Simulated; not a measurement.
Timings for C3H4BClS: PBE, CCSD(T) and more

C3H4BClS (SMILES ClC1=CCSB1) has 10 atoms, and is taken here as neutral and with spin multiplicity 1. A run at the CCSD(T)/def2-TZVPP level (264 basis functions) needed 3.7 min, on 4 threads of an Arm Neoverse V1. Every run below took under five minutes.

Neighbour distances include: C–Cl 1.73 Å, C–S 1.81 Å, B–S 1.77 Å, C–C 1.34 to 1.48 Å. Single points, computed with an electronic-structure code. Hardware for each run: 4 threads of an Arm Neoverse V1.

Method     Basis                       Energy (hartree)  Correlation energy (hartree)  HOMO–LUMO gap (eV)  Dipole (D)  Wall time  Notes
PBE-D4     def2-TZVPP (264 functions)  −999.52290        –                             3.72                2.54        3.3 s      also forces
r²SCAN-D4  def2-TZVPP (264 functions)  −999.92311        –                             4.09                2.58        7.0 s      also forces
PBE0-D4    def2-TZVPP (264 functions)  −999.60802        –                             5.69                –           4.2 s
ωB97M-V    def2-TZVPP (264 functions)  −999.95935        –                             9.82                2.48        16 s       also forces
ωB97X-V    def2-TZVPP (264 functions)  −999.89616        –                             10.06               –           11 s
B2PLYP     def2-TZVPP (264 functions)  −999.67473        –                             –                   –           8.0 s      14 frozen orbitals
MP2        def2-QZVPP (488 functions)  −998.77482        −1.00821                      –                   –           31 s       14 frozen orbitals
CCSD(T)    def2-TZVPP (264 functions)  −998.77327        −1.03623                      –                   –           3.7 min    14 frozen orbitals

With matching settings and hardware, r²SCAN-D4/def2-TZVPP took about 2.2 times as long as PBE-D4/def2-TZVPP, and ωB97M-V/def2-TZVPP about 4.8 times. No ratio to PBE-D4/def2-TZVPP is drawn for the other higher levels, since the runs differ in settings.

The CCSD(T)/def2-TZVPP run was launched with:
    dft run in.yaml --threads 4 --pin off --events-out ev --progress --plain --max-ram 10444MiB

Each time is the wall time of a single run on a shared host, where other jobs can slow it. The program was a development build of December 2026, and later builds may differ in speed. Unless noted, its times include a search for a lower state from other starts. The results hold for the settings shown, and need not be converged.
